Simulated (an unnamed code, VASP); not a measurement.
# LuAgTe2 at 2 levels of theory: results, times and hardware

The system is a crystal of composition LuAgTe2. A relaxation of cell and atoms at the r²SCAN+rVV10 level (8 atoms, 6×6×6 k mesh) needed 2.1 min in the unnamed code, on 4 threads of an Intel Xeon 6975P-C (Granite Rapids).

Starting cell: 8 atoms, space group I-42d, edges of 8.040 Å, angles of 132.6°, 132.6° and 69.3°, 34.54 Å³ per atom. Relaxation of cell and atoms, run with the unnamed code. Settings: plane waves to 500 eV with PAW; a 6×6×6 k mesh; no spin polarisation. r²SCAN+rVV10 took 2.1 min on 4 threads of an Intel Xeon 6975P-C (Granite Rapids). Result: relaxed volume 35.30 Å³/atom, gap 1.99 eV.

The cell is the same as at the start above. Single point with forces and stress, computed with VASP 6.6.1. Settings: plane waves to 600 eV with PAW (Ag, Lu, Te); a 6×6×6 k mesh; no spin polarisation; PBEsol. Result: gap 1.67 eV, pressure 0.1 GPa, largest force 0.021 eV/Å.

The r²SCAN+rVV10 run was launched with `dft run input.yaml --threads 4 --pin off --max-ram 4608MiB --backend cpu --events-out ev --progress --plain --runs-dir out`.

Times are wall-clock times, each measured once on a shared host, where other jobs can slow it. The unnamed code was a development build of December 2026, and later builds may differ in speed. Gaps are read on the k mesh, which can miss the band edges. Results belong to these settings; their convergence is not shown here.
